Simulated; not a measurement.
How long does B2PLYP take for Ni3?

Ni3 has 3 atoms, and is taken here as neutral and with spin multiplicity 1. A run at the B2PLYP/def2-TZVP level (135 basis functions) took 5.5 s, on 4 threads of an Arm Neoverse V2, building on an earlier run. Every run below took under ten seconds.

Neighbour distances: Ni–Ni 2.21 Å. Single points, computed with an electronic-structure code. Settings: def2-TZVP (135 functions); no search from other starts; started from an earlier run. Each run used 4 threads of an Arm Neoverse V2.

Method        Energy (hartree)  HOMO–LUMO gap (eV)  Wall time  Notes
PBE-D4        −4524.28690       –                   1.8 s
revPBE-D4     −4524.70803       –                   1.8 s
r²SCAN-D4     −4524.89443       –                   4.7 s      also forces
HF            −4520.06913       7.60                4.4 s
CAM-B3LYP-D4  −4525.15568       5.31                4.5 s
PBE0-D4       −4524.16445       2.81                3.3 s
r²SCAN0-D4    −4524.64561       3.07                5.5 s
B2PLYP        −4524.35432       –                   5.5 s      15 frozen orbitals

No ratio to PBE-D4 is drawn for the higher levels, because of different settings or a start from an earlier run.

The B2PLYP run was launched with:
    dft run in.yaml --threads 4 --pin off --events-out ev --progress --plain --max-ram 3916MiB

Each time is the wall time of a single run on a host shared with other jobs, which makes it rough. The times of the program are those of a development build of December 2026. The results hold for the settings shown, and need not be converged.
